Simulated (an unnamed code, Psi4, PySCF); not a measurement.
# CH2ClI: results and run times by method

CH2ClI (SMILES ClCI) has 5 atoms, and is taken here as neutral and with spin multiplicity 1. A run at the CCSD(T)/def2-TZVPP level (151 basis functions) finished in 8.0 s in the unnamed code, on 4 threads of an Arm Neoverse V1.

Neighbour distances: C–I 2.14 Å, C–Cl 1.75 Å, C–H 1.08 Å. Single points, run with the unnamed code. Settings: core potential. Each one ran with 4 threads of an Arm Neoverse V1.

| Method | Basis | Energy (hartree) | Correlation energy (hartree) | HOMO–LUMO gap (eV) | Dipole (D) | Wall time | Notes |
| --- | --- | --- | --- | --- | --- | --- | --- |
| LDA | def2-TZVPP (151 functions) | −794.96558 | – | 4.12 | – | 0.55 s |  |
| BLYP-D4 | def2-TZVPP (151 functions) | −797.17087 | – | 4.09 | – | 0.90 s |  |
| B97M-V | def2-TZVPP (151 functions) | −797.10339 | – | 4.69 | – | 4.2 s |  |
| r²SCAN-D4 | def2-TZVPP (151 functions) | −797.30065 | – | 4.61 | 1.45 | 2.6 s | also forces |
| HSE06-D4 | def2-TZVPP (151 functions) | −797.04534 | – | 5.47 | – | 1.5 s |  |
| PBE0-D4 | def2-TZVPP (151 functions) | −797.05712 | – | 6.24 | – | 1.2 s |  |
| r²SCAN0-D4 | def2-TZVPP (151 functions) | −797.26764 | – | 6.52 | – | 2.3 s |  |
| PBE-QIDH | def2-TZVPP (151 functions) | −796.81145 | – | – | – | 2.3 s | 10 frozen orbitals |
| MP2 | def2-QZVPP (269 functions) | −796.29034 | −1.06537 | – | – | 4.9 s | 10 frozen orbitals |
| RPA@PBE | def2-TZVPP (151 functions) | −796.39441 | −1.21818 | – | – | 2.1 s | 10 frozen orbitals |
| CCSD(T) | def2-TZVPP (151 functions) | −796.09486 | −0.88592 | – | – | 8.0 s | 10 frozen orbitals |

With matching settings and hardware, PBE-QIDH/def2-TZVPP took about 0.54 times as long as B97M-V/def2-TZVPP, RPA@PBE/def2-TZVPP about 0.50 times and CCSD(T)/def2-TZVPP about 1.9 times. A ratio under one can come from fewer iterations or a quieter host. No ratio to B97M-V/def2-TZVPP is drawn for MP2/def2-QZVPP, since the runs differ in settings.

Neighbour distances: C–I 2.14 Å, C–Cl 1.75 Å, C–H 1.08 Å. Single points, computed with Psi4 1.11. Settings: def2-SVPD (98 functions); core potential.

| Method | Energy (hartree) | Correlation energy (hartree) | HOMO–LUMO gap (eV) | Dipole (D) | Notes |
| --- | --- | --- | --- | --- | --- |
| PBE | −796.78099 | – | 4.11 | 1.33 | also forces |
| r²SCAN | −797.09460 | – | 4.59 | 1.40 | also forces |
| HF | −795.00354 | – | 11.56 | 1.57 |  |
| B3LYP | −797.14404 | – | 5.67 | 1.37 | also forces |
| B2PLYP | −796.56665 | – | – | – | 10 frozen orbitals; density fitting for correlation |
| MP2 | −795.42955 | −0.42601 | – | – | 10 frozen orbitals |
| MP3 | −795.45633 | −0.45279 | – | – | 10 frozen orbitals |
| CCSD(T) | −795.47462 | −0.47108 | – | – | 10 frozen orbitals |

MP2 gives 90 % of the correlation energy of CCSD(T).

Neighbour distances at the start: C–I 2.19 Å, C–Cl 1.77 Å, C–H 1.10 Å. Geometry optimisations, computed with the unnamed code. Settings: core potential.

| Method | Basis | Energy (hartree) | Dipole (D) | Wall time | Hardware | Notes |
| --- | --- | --- | --- | --- | --- | --- |
| PBE-D4 | def2-SVP (68 functions) | −796.77182 | 1.37 | 3.7 s | 2 threads, Intel Xeon Platinum 8259CL (Cascade Lake) |  |
| r²SCAN-D4 | def2-TZVPP (151 functions) | −797.30078 | 1.46 | 30 s | 4 threads, Intel Xeon at 2.5 GHz (Skylake/Cascade Lake) |  |
| B3LYP-D4 | def2-TZVPP (151 functions) | −797.35865 | 1.42 | 27 s | 4 threads, Intel Xeon at 2.5 GHz (Skylake/Cascade Lake) |  |
| B2PLYP | def2-TZVPP (151 functions) | −796.90535 | – | 26 s | 4 threads, Intel Xeon Platinum 8488C (Sapphire Rapids) | 10 frozen orbitals |

No ratio to PBE-D4/def2-SVP is drawn for r²SCAN-D4/def2-TZVPP, B3LYP-D4/def2-TZVPP or B2PLYP/def2-TZVPP, since the runs differ in hardware and settings.

Neighbour distances: C–I 2.14 Å, C–Cl 1.75 Å, C–H 1.08 Å. Single points, computed with PySCF 2.14.0. Settings: def2-SVPD (98 functions); core potential. Each run used 1 thread of an Arm Neoverse V2.

| Method | Energy (hartree) | Correlation energy (hartree) | HOMO–LUMO gap (eV) | Dipole (D) | Notes |
| --- | --- | --- | --- | --- | --- |
| PBE | −796.78099 | – | 4.11 | 1.33 |  |
| r²SCAN | −797.09491 | – | 4.59 | 1.40 |  |
| B3LYP | −797.14404 | – | 5.67 | 1.37 |  |
| B2PLYP | −796.56665 | – | – | – | 10 frozen orbitals |
| CCSD(T) | −795.47462 | −0.47109 | – | – | 10 frozen orbitals |

The CCSD(T)/def2-TZVPP run was launched with `dft run in.yaml --threads 4 --pin off --events-out ev --progress --plain --max-ram 10444MiB`.

Each time is the wall time of a single run on a shared host, where other jobs can slow it. The unnamed code was a development build of December 2026, and later builds may differ in speed. Unless noted, its times include a search for a lower state from other starts. The results hold for the settings shown, and need not be converged.
